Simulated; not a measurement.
# How long does r²SCAN take for RhGaO3?

The system is a crystal of composition RhGaO3. A run at the r²SCAN level (10 atoms, 6×6×8 k mesh) needed 7.1 min, on 1 thread of an Arm Neoverse N1. Every run below took under ten minutes.

Cell: 10 atoms, space group P4/mbm, edges of 5.357, 5.357 and 3.629 Å, angles of 90°, 10.42 Å³ per atom. Single points with forces, stress and populations, computed with an electronic-structure code. Settings: a 6×6×8 k mesh; spin-polarised. Each one ran with 1 thread of an Arm Neoverse N1.

| Method | Basis | Gap (eV) | Pressure (GPa) | Largest force (eV/Å) | Net moment (μB) | Wall time | Notes |
| --- | --- | --- | --- | --- | --- | --- | --- |
| PBE | PAW, 420 eV | none | 0.0 | 0.001 | 0.45 | 7.3 min | started from an earlier run; also bands on a path, DOS, Bader charges and fields on a grid |
| r²SCAN | PAW, 500 eV | none | −3.3 | 0.227 | 3.96 | 7.1 min |  |

No ratio is drawn from the two times, since the runs differ in settings.

The r²SCAN run was launched with `dft run input.yaml --threads 1 --pin off --max-ram 2560MiB --backend cpu --events-out ev --progress --plain --runs-dir out`.

Each time is the wall time of a single run on a shared host, where other jobs can slow it. The times of the program are those of a development build of December 2026. With spin, its times can include a search for a lower state. Some runs may not have reached the lowest state. Results belong to these settings; their convergence is not shown here.
